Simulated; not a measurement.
Timings for C2H7FGeSi: r²SCAN, CCSD(T) and more

C2H7FGeSi (SMILES C=[CH][GeH]([F])[SiH3]) has 12 atoms, and is taken here as neutral and with spin multiplicity 1. A run at the CCSD(T)/def2-SVP level (127 basis functions) took 39 s, on 2 threads of an Intel Xeon at 2.5 GHz (Skylake/Cascade Lake). Every run below took under a minute.

Neighbour distances include: Ge–Si 2.40 Å, Ge–F 1.78 Å, Ge–C 1.95 Å, C–C 1.35 Å. Single points, computed with an electronic-structure code. Hardware for each run: 2 threads of an Intel Xeon at 2.5 GHz (Skylake/Cascade Lake).

Method   Basis                       Energy (hartree)  Correlation energy (hartree)  Wall time  Notes
MP2      def2-TZVPP (281 functions)  −2544.60394       −0.95640                      24 s       17 frozen orbitals
CCSD(T)  def2-SVP (127 functions)    −2543.91931       −0.85525                      39 s       17 frozen orbitals

No cost ratio is given, since the runs differ in settings.

Another geometry was used too. Neighbour distances include: Ge–Si 2.37 Å, Ge–F 1.79 Å, Ge–C 1.97 Å, C–C 1.32 Å. Single point, computed with an electronic-structure code. Settings: def2-SVP (127 functions); no search from other starts. r²SCAN-D4 took 5.4 s on 2 threads of an Intel Xeon at 2.5 GHz (Skylake/Cascade Lake). Result: energy −2546.14729 hartree, HOMO–LUMO gap 5.66 eV.

The CCSD(T)/def2-SVP run was launched with:
    dft run input.yaml --threads 2 --pin off --max-ram 5220MiB --events-out events.jsonl --progress --plain --runs-dir runs

Each time is the wall time of a single run on a shared host, where other jobs can slow it. The times of the program are those of a development build of December 2026. Unless noted, its times include a search for a lower state from other starts. The results hold for the settings shown, and need not be converged.
